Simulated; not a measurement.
# Timings for SiNH4: PBE, CCSD(T) and more

SiNH4 (SMILES N[SiH2]) has 6 atoms, and is taken here as neutral and with spin multiplicity 4, which need not be its ground state. A run at the CCSD(T)/aug-cc-pVDZ level (86 basis functions) took 34 s, on 1 thread of an Arm Neoverse V2. Every run below took under five minutes.

Neighbour distances: Si–N 1.72 Å, Si–H 1.49 Å, N–H 1.01 Å. Single points, computed with an electronic-structure code. Settings: unrestricted. Hardware for each run: 1 thread of an Arm Neoverse V2.

| Method | Basis | Energy (hartree) | Correlation energy (hartree) | Wall time | Notes |
| --- | --- | --- | --- | --- | --- |
| BLYP | aug-cc-pVDZ (86 functions) | −346.36537 | – | 17 s |  |
| PBE | aug-cc-pVDZ (86 functions) | −346.17185 | – | 11 s |  |
| r²SCAN | aug-cc-pVDZ (86 functions) | −346.33892 | – | 18 s |  |
| HF | aug-cc-pVDZ (86 functions) | −345.50368 | – | 14 s |  |
| B3LYP | aug-cc-pVDZ (86 functions) | −346.41789 | – | 9.9 s |  |
| PBE0 | aug-cc-pVDZ (86 functions) | −346.20831 | – | 9.9 s |  |
| ωB97M-V | aug-cc-pVDZ (86 functions) | −346.32771 | – | 62 s |  |
| B2PLYP | aug-cc-pVDZ (86 functions) | −346.20765 | – | 14 s | 6 frozen orbitals |
| MP2 | aug-cc-pVDZ (86 functions) | −345.73912 | −0.23544 | 9.3 s | 6 frozen orbitals |
| RPA@PBE | aug-cc-pVDZ (86 functions) | −345.93907 | −0.45956 | 17 s | 6 frozen orbitals |
| CCSD(T) | aug-cc-pVDZ (86 functions) | −345.78566 | −0.28198 | 34 s | 6 frozen orbitals |
| CCSDT | STO-3G (18 functions) | −341.33875 | −0.09084 | 0.58 s | 6 frozen orbitals |
| CCSDT(Q) | STO-3G (18 functions) | −341.33877 | −0.09087 | 0.78 s | 6 frozen orbitals |
| CCSDTQ | STO-3G (18 functions) | −341.33878 | −0.09088 | 27 s | 6 frozen orbitals |
| full CI | STO-3G (18 functions) | −341.33877 | – | 3.6 s | 6 frozen orbitals |

No ratio to PBE/aug-cc-pVDZ is drawn for the higher levels, because of different settings or searches for a lower state. MP2/aug-cc-pVDZ gives 83 % of the correlation energy of CCSD(T)/aug-cc-pVDZ.

The CCSD(T)/aug-cc-pVDZ run was launched with `dft run in.yaml --threads 1 --pin off --max-ram 2610MiB --events-out events.jsonl --progress --plain --runs-dir runs`.

Each time is the wall time of a single run on a host shared with other jobs, which makes it rough. The times of the program are those of a development build of December 2026. Unless noted, its times include a search for a lower state from other starts. Results belong to these settings; their convergence is not shown here.
